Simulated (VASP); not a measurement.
Na3Cd at 2 levels of theory: results, times and hardware

The system is a crystal of composition Na3Cd. A relaxation of cell and atoms at the r²SCAN level (4 atoms, 5×5×5 k mesh) needed 11 min in VASP, with 1 MPI rank on an Intel Xeon.

Starting cell: 4 atoms, space group Pm-3m, edges of 5.330 Å, angles of 90°, 37.85 Å³ per atom. Relaxations of cell and atoms, computed with VASP 6.6.1. Settings: no spin polarisation. Hardware for each run: 1 MPI rank on an Intel Xeon.

Method  Basis                    k mesh  Relaxed volume (Å³/atom)  Gap (eV)  Wall time
PBEsol  PAW (Cd, Na_pv), 500 eV  8×8×8   51.88                     none      3.1 min
r²SCAN  PAW (Cd, Na_pv), 550 eV  5×5×5   53.85                     none      11 min

No ratio is drawn from the two times, since the runs differ in settings. The time of r²SCAN includes a first relaxation with PBE, which took 77 s.

Each step of the r²SCAN run was launched with:
    mpirun -np 1 vasp_std > vasp.out

Times are wall-clock times, each measured once on a shared host, where other jobs can slow it. Results belong to these settings; their convergence is not shown here.
